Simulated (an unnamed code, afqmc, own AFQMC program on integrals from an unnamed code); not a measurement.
# SiNH3F: results and run times by method

SiNH3F has 6 atoms, and is taken here as neutral and with spin multiplicity 2. A run at the CCSDT(Q)/def2-SVP level (61 basis functions) took 11 s in the unnamed code, on one NVIDIA H100 GPU and 2 threads of an AMD EPYC 7R13 (Zen 3).

Neighbour distances: Si–F 1.72 Å, Si–N 1.79 Å, Si–H 1.56 Å, N–H 1.01 to 1.02 Å. Single points, computed with the unnamed code. Settings: STO-3G (22 functions); unrestricted. Hardware for each run: 1 thread of an Arm Neoverse V1.

| Method | Energy (hartree) | Correlation energy (hartree) | Wall time | Notes |
| --- | --- | --- | --- | --- |
| BLYP | −440.20205 | – | 2.5 s |  |
| PBE | −439.96854 | – | 2.6 s |  |
| r²SCAN | −440.22456 | – | 6.9 s |  |
| HF | −439.07081 | – | 0.18 s |  |
| HSE06 | −440.02338 | – | 3.3 s |  |
| PBE0 | −440.03549 | – | 2.5 s |  |
| ωB97M-V | −440.31018 | – | 35 s |  |
| B2PLYP | −439.94670 | – | 3.3 s | 7 frozen orbitals |
| MP2 | −439.16385 | −0.09304 | 0.18 s | 7 frozen orbitals |
| RPA@PBE | −439.27561 | −0.25170 | 3.3 s | 7 frozen orbitals |
| CCSD(T) | −439.19903 | −0.12821 | 0.42 s | 7 frozen orbitals |
| CCSDT | −439.20023 | −0.12942 | 1.8 s | 7 frozen orbitals |
| CCSDT(Q) | −439.20041 | −0.12959 | 2.5 s | 7 frozen orbitals |
| full CI | −439.20029 | – | 3.7 min | 7 frozen orbitals |

No ratio to PBE is drawn for the higher levels, because of different settings or searches for a lower state. CCSDT(Q) lies 1.38 millihartree below CCSD(T).

Another geometry was used too. Neighbour distances: Si–F 1.64 Å, Si–N 1.72 Å, Si–H 1.50 Å, N–H 1.01 Å. Single point, computed with afqmc (an in-house AFQMC program). Settings: def2-SVP (61 functions); unrestricted; 19 correlated electrons; integrals made beforehand. AFQMC/CISD (phaseless, with the CISD trial state; statistical error 0.22 millihartree) result: energy −444.86484 hartree.

The geometry is the same as just above. Single points, computed with the unnamed code. Settings: unrestricted.

| Method | Basis | Energy (hartree) | Correlation energy (hartree) | Wall time | Hardware | Notes |
| --- | --- | --- | --- | --- | --- | --- |
| PBE | def2-TZVP (117 functions) | −445.69795 | – | 2.5 s | 1 thread, AMD EPYC 7R13 (Zen 3) |  |
| CCSD(T) | def2-TZVPP (146 functions) | −445.30898 | −0.60541 | 2.7 s | 1 × NVIDIA H100 + 2 threads, AMD EPYC 7R13 (Zen 3) | 7 frozen orbitals |
| CCSDT(Q) | def2-SVP (61 functions) | −444.86504 | −0.47237 | 11 s | 1 × NVIDIA H100 + 2 threads, AMD EPYC 7R13 (Zen 3) | 7 frozen orbitals |

No ratio to PBE/def2-TZVP is drawn for CCSD(T)/def2-TZVPP or CCSDT(Q)/def2-SVP, since the runs differ in hardware and settings.

Neighbour distances at the start: Si–F 1.72 Å, Si–N 1.80 Å, Si–H 1.51 Å, N–H 1.03 to 1.06 Å. Geometry optimisation, computed with the unnamed code. Settings: def2-SVP (61 functions); unrestricted. PBE0 took 13 s on one NVIDIA H100 GPU and 2 threads of an AMD EPYC 7R13 (Zen 3). Result: energy −445.42396 hartree, dipole 2.68 D.

The CCSDT(Q)/def2-SVP run was launched with `dft run in.yaml --threads 2 --pin off --events-out ev --progress --plain --max-ram 34560MiB --backend cuda --devices 0, --max-vram 37GiB`.

Times are wall-clock times, each measured once on a host shared with other jobs, which makes it rough. Other jobs may have used the GPU too. The times of the unnamed code are those of a development build of December 2026. Unless noted, its times include a search for a lower state from other starts. The results hold for the settings shown, and need not be converged.
